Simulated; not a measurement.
# How long does MP2 take for As4S6?

As4S6 has 10 atoms, and is taken here as neutral and with spin multiplicity 1. A run at the MP2/def2-SVP level (236 basis functions) needed 5.5 s, on 4 threads of an AMD EPYC 9R45 (Zen 5), building on an earlier run. Every run below took under a minute.

Neighbour distances: As–S 2.26 Å. Single points, run with an electronic-structure code. Settings: no search from other starts; started from an earlier run. Each one ran with 4 threads of an AMD EPYC 9R45 (Zen 5).

| Method | Basis | Energy (hartree) | Correlation energy (hartree) | HOMO–LUMO gap (eV) | Wall time | Notes |
| --- | --- | --- | --- | --- | --- | --- |
| PBE-D4 | def2-TZVP (414 functions) | −11330.70985 | – | 2.93 | 4.9 s |  |
| r²SCAN-D4 | def2-TZVP (414 functions) | −11332.81912 | – | 3.29 | 9.5 s |  |
| PBE0-D4 | def2-TZVP (414 functions) | −11331.11949 | – | 4.79 | 14 s |  |
| r²SCAN0-D4 | def2-TZVP (414 functions) | −11332.72014 | – | 4.97 | 17 s |  |
| MP2 | def2-SVP (236 functions) | −11321.95528 | −1.67112 | – | 5.5 s | 66 frozen orbitals |

No ratio to PBE-D4/def2-TZVP is drawn for the higher levels, because of different settings or a start from an earlier run.

The MP2/def2-SVP run was launched with `dft run in.yaml --threads 4 --pin off --events-out ev --progress --plain --max-ram 6963MiB`.

Times are wall-clock times, each measured once on a shared host, where other jobs can slow it. The program was a development build of December 2026, and later builds may differ in speed. The results hold for the settings shown, and need not be converged.
